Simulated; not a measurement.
# CuIn26P26: results and run times by method

The system is a supercell of composition CuIn26P26 with a charge of +1 per cell. A run at the HSE06 level (53 atoms, 1×1×1 shifted k mesh) finished in 26 s, on one NVIDIA H100 GPU and 4 threads of an AMD EPYC 7R13 (Zen 3), building on an earlier run.

Cell: 53 atoms, edges of 12.533 Å, angles of 60°, 26.27 Å³ per atom. Single points with forces, run with an electronic-structure code. Settings: no spin polarisation. Each run used one NVIDIA H100 GPU and 4 threads of an AMD EPYC 7R13 (Zen 3).
- PBE (plane waves to 420 eV with PAW (an earlier set); 2×2×2 shifted mesh; started from an earlier run; also populations and analysis of states): 12 s; gap 0.49 eV, largest force 0.022 eV/Å
- r²SCAN (plane waves to 500 eV with PAW (an earlier set); 2×2×2 shifted mesh): 11 s; gap 0.58 eV, largest force 0.077 eV/Å
- HSE06 (plane waves to 420 eV with PAW (an earlier set); 1×1×1 shifted mesh; started from an earlier run; also populations and analysis of states): 26 s; largest force 0.539 eV/Å

No ratio to PBE is drawn for r²SCAN or HSE06, since the runs differ in settings. At one k point in this cell, the results of HSE06 may be off.

Each time is the wall time of a single run on a shared host, where other jobs can slow it. Other jobs may have used the GPU too. The times of the program are those of a development build of December 2026. Gaps lie between the cell's highest filled and lowest empty level on the k mesh. Results belong to these settings; their convergence is not shown here.
